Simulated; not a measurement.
# What wPBEh and revPBE0 cost for CH6AlSSb

CH6AlSSb has 10 atoms, and is taken here with a charge of +1 and with spin multiplicity 2. A run at the revPBE0-D3(BJ)/def2-SVP level (106 basis functions) took 7.0 s, on 4 threads of an Arm Neoverse V1. Every run below took under a minute.

Neighbour distances include: Sb–S 2.44 Å, C–Sb 2.15 Å, Al–S 2.17 Å, Sb–H 1.71 Å. Single point, computed with an electronic-structure code. Settings: def2-TZVP (191 functions); unrestricted; core potential. wPBEh took 13 s on 4 threads of an Arm Neoverse V1. Result: energy −922.08060 hartree.

Another geometry was used too. Neighbour distances include: Sb–S 2.46 Å, C–Sb 2.26 Å, Al–S 2.13 Å, Sb–H 1.77 Å. The geometry need not be a minimum. Single point with forces, run with an electronic-structure code. Settings: def2-SVP (106 functions); unrestricted; core potential. revPBE0-D3(BJ) took 7.0 s on 4 threads of an Arm Neoverse V1. Result: energy −921.98950 hartree.

The revPBE0-D3(BJ)/def2-SVP run was launched with `dft run in.yaml --threads 4 --pin off --events-out ev --progress --plain --max-ram 10444MiB`.

Each time is the wall time of a single run on a host shared with other jobs, which makes it rough. The times of the program are those of a development build of December 2026. Unless noted, its times include a search for a lower state from other starts. Results belong to these settings; their convergence is not shown here.
